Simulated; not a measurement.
# Timings for C2H10N2Si2: r²SCAN, CCSD(T) and more

C2H10N2Si2 has 16 atoms, and is taken here as neutral and with spin multiplicity 1. A run at the CCSD(T)/def2-SVP level (142 basis functions) needed 14 s, on 4 threads of an Arm Neoverse V2. Every run below took under a minute.

Neighbour distances include: Si–Si 2.55 Å, Si–N 1.75 to 1.76 Å, Si–C 1.87 Å, Si–H 1.50 Å. Single points, run with an electronic-structure code. Each run used 4 threads of an Arm Neoverse V2.

| Method | Basis | Energy (hartree) | Correlation energy (hartree) | Wall time | Notes |
| --- | --- | --- | --- | --- | --- |
| MP2 | def2-TZVPP (348 functions) | −769.56516 | −1.01216 | 6.0 s | 14 frozen orbitals |
| CCSD(T) | def2-SVP (142 functions) | −769.01932 | −0.90515 | 14 s | 14 frozen orbitals |

No cost ratio is given, since the runs differ in settings.

Another geometry was used too. Neighbour distances include: Si–Si 2.61 Å, Si–N 1.74 to 1.75 Å, Si–C 1.90 Å, Si–H 1.46 Å. Single point, run with an electronic-structure code. Settings: def2-SVP (142 functions); no search from other starts. r²SCAN-D4 took 1.4 s on 4 threads of an Arm Neoverse V2. Result: energy −770.33852 hartree.

The CCSD(T)/def2-SVP run was launched with `dft run input.yaml --threads 4 --pin off --max-ram 7830MiB --events-out events.jsonl --progress --plain --runs-dir runs`.

Each time is the wall time of a single run on a shared host, where other jobs can slow it. The program was a development build of December 2026, and later builds may differ in speed. Unless noted, its times include a search for a lower state from other starts. Results belong to these settings; their convergence is not shown here.
